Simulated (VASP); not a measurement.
Timings for Zn3S4: PBE and r²SCAN

The system is a crystal of composition Zn3S4. A run at the r²SCAN level (7 atoms, 6×6×6 k mesh) needed 6.3 min in VASP, with 1 MPI rank on an AMD EPYC (Zen 5). Every run below took under ten minutes.

Cell: 7 atoms, space group P-43m, edges of 5.310 Å, angles of 90°, 21.38 Å³ per atom. Single points with forces and stress, computed with VASP 6.6.1. Settings: a 6×6×6 k mesh; no spin polarisation.

Method  Basis                Gap (eV)  Pressure (GPa)  Largest force (eV/Å)  Wall time  Hardware                      Notes
PBE     PAW (S, Zn), 500 eV  none      0.1             0.022                 77 s       1 MPI rank, Intel Xeon
r²SCAN  PAW (S, Zn), 550 eV  none      −2.0            0.132                 6.3 min    1 MPI rank, AMD EPYC (Zen 5)  also fields on a grid

No ratio is drawn from the two times, since the runs differ in hardware and settings. The time of r²SCAN includes a first step with PBE, which took 90 s.

Each step of the r²SCAN run was launched with:
    mpirun -np 1 vasp_std > vasp.out

Times are wall-clock times, each measured once on a host shared with other jobs, which makes it rough. Results belong to these settings; their convergence is not shown here.
